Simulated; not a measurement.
# What HF and r²SCAN cost for C3H11NSn

C3H11NSn (SMILES CCC[NH2+][SnH2-]) has 16 atoms, and is taken here as neutral and with spin multiplicity 1. A run at the r²SCAN-D4/def2-SVP level (137 basis functions) took 3.3 s, on 2 threads of an Arm Neoverse V1. Every run below took under ten seconds.

Neighbour distances include: Sn–N 2.44 Å, C–N 1.46 Å, C–C 1.52 to 1.53 Å, Sn–H 1.79 Å. Single points, run with an electronic-structure code. Each one ran with 2 threads of an Arm Neoverse V1.
- r²SCAN-D4 (def2-SVP, 137 functions; no search from other starts; core potential): 3.3 s; energy −389.81350 hartree
- HF (STO-3G, 58 functions): 0.66 s; energy −6135.61781 hartree

No ratio is drawn from the two times, since the runs differ in settings.

The r²SCAN-D4/def2-SVP run was launched with `dft run input.yaml --threads 2 --pin off --max-ram 4350MiB --events-out events.jsonl --progress --plain --runs-dir runs`.

Times are wall-clock times, each measured once on a host shared with other jobs, which makes it rough. The program was a development build of December 2026, and later builds may differ in speed. Unless noted, its times include a search for a lower state from other starts. The results hold for the settings shown, and need not be converged.
